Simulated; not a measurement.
# BH2SeS at 6 levels of theory: results, times and hardware

BH2SeS has 5 atoms, and is taken here with a charge of −1 and with spin multiplicity 1. A run at the CCSD(T)/def2-TZVPPD level (179 basis functions) needed 55 s, on 2 threads of an Arm Neoverse V2. Every run below took under a minute.

Neighbour distances: B–Se 2.02 Å, B–S 1.72 Å, Se–H 1.48 Å, B–H 1.21 Å. Single points, run with an electronic-structure code. Settings: def2-TZVPPD (179 functions). Hardware for each run: 2 threads of an Arm Neoverse V2.
- PBE-D4: 2.0 s; energy −2825.36033 hartree
- r²SCAN-D4: 5.5 s; energy −2825.87542 hartree
- B3LYP-D4: 3.6 s; energy −2825.99794 hartree
- PBE0-D4: 3.3 s; energy −2825.47325 hartree, HOMO–LUMO gap 3.99 eV
- ωB97M-V: 11 s; energy −2825.75640 hartree
- CCSD(T) (15 frozen orbitals): 55 s; energy −2823.95425 hartree, correlation energy −0.62214 hartree

On like hardware and at like settings, r²SCAN-D4 took about 2.8 times as long as PBE-D4, ωB97M-V about 5.5 times and CCSD(T) about 27 times.

The CCSD(T) run was launched with `dft run in.yaml --threads 2 --pin off --events-out ev --progress --plain --max-ram 4352MiB`.

Times are wall-clock times, each measured once on a shared host, where other jobs can slow it. The times of the program are those of a development build of December 2026. Unless noted, its times include a search for a lower state from other starts. Results belong to these settings; their convergence is not shown here.
